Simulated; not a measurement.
How long does CCSD(T) take for C5H6Cl2O2?

C5H6Cl2O2 (SMILES CC(C)(C(=O)Cl)C(=O)Cl) has 15 atoms, and is taken here as neutral and with spin multiplicity 1. A run at the CCSD(T)/def2-SVP level (164 basis functions) needed 80 s, on 4 threads of an Arm Neoverse V1.

Neighbour distances: C–Cl 1.78 Å, C–O 1.18 Å, C–C 1.53 Å, C–H 1.10 Å. Single points, run with an electronic-structure code. Hardware for each run: 4 threads of an Arm Neoverse V1.

Method   Basis                       Energy (hartree)  Correlation energy (hartree)  Wall time  Notes
MP2      def2-TZVPP (385 functions)  −1263.39022       −1.67035                      17 s       17 frozen orbitals
CCSD(T)  def2-SVP (164 functions)    −1262.43661       −1.42739                      80 s       17 frozen orbitals

No ratio is drawn from the two times, since the runs differ in settings.

Another geometry was used too. Neighbour distances: C–Cl 1.75 to 1.76 Å, C–O 1.18 Å, C–C 1.52 to 1.54 Å, C–H 1.09 Å. Single point, run with an electronic-structure code. Settings: def2-SVP (164 functions); no search from other starts. r²SCAN-D4 took 2.9 s on 4 threads of an Arm Neoverse V1. Result: energy −1264.22439 hartree.

The CCSD(T)/def2-SVP run was launched with:
    dft run input.yaml --threads 4 --pin off --max-ram 7830MiB --events-out events.jsonl --progress --plain --runs-dir runs

Each time is the wall time of a single run on a shared host, where other jobs can slow it. The program was a development build of December 2026, and later builds may differ in speed. Unless noted, its times include a search for a lower state from other starts. Results belong to these settings; their convergence is not shown here.
